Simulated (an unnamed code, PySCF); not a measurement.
# What B3LYP cost for C2HAlBrCl

C2HAlBrCl (SMILES C#[C][Al]([Cl])[Br]) has 6 atoms, and is taken here as neutral and with spin multiplicity 1. A geometry optimisation at the B3LYP-D4/def2-SVPD level (140 basis functions) needed 67 s in the unnamed code, on 1 thread of an Arm Neoverse V1.

Neighbour distances at the start include: Al–Br 2.25 Å, Al–Cl 2.11 Å, Al–C 1.89 Å, C–C 1.23 Å. Geometry optimisation, run with the unnamed code. Settings: def2-SVPD (140 functions). B3LYP-D4 took 67 s on 1 thread of an Arm Neoverse V1. Result: energy −3353.18192 hartree, dipole 1.99 D.

Another geometry was used too. Neighbour distances include: Al–Br 2.26 Å, Al–Cl 2.02 Å, Al–C 1.93 Å, C–C 1.21 Å. NMR calculation with field gradients and fields on a grid, run with PySCF 2.14.0 (with in-house routines). Settings: pcSseg-1 (128 functions); density fitting; PBE0. Result: mean C shielding 88.1 ppm, mean H shielding 29.79 ppm, HOMO–LUMO gap 6.68 eV.

The B3LYP-D4/def2-SVPD run was launched with `dft run input.yaml --threads 1 --pin off --max-ram 2560MiB --backend cpu --events-out ev --progress --plain --runs-dir out`.

Times are wall-clock times, each measured once on a host shared with other jobs, which makes it rough. The unnamed code was a development build of December 2026, and later builds may differ in speed. Unless noted, its times include a search for a lower state from other starts. Results belong to these settings; their convergence is not shown here.
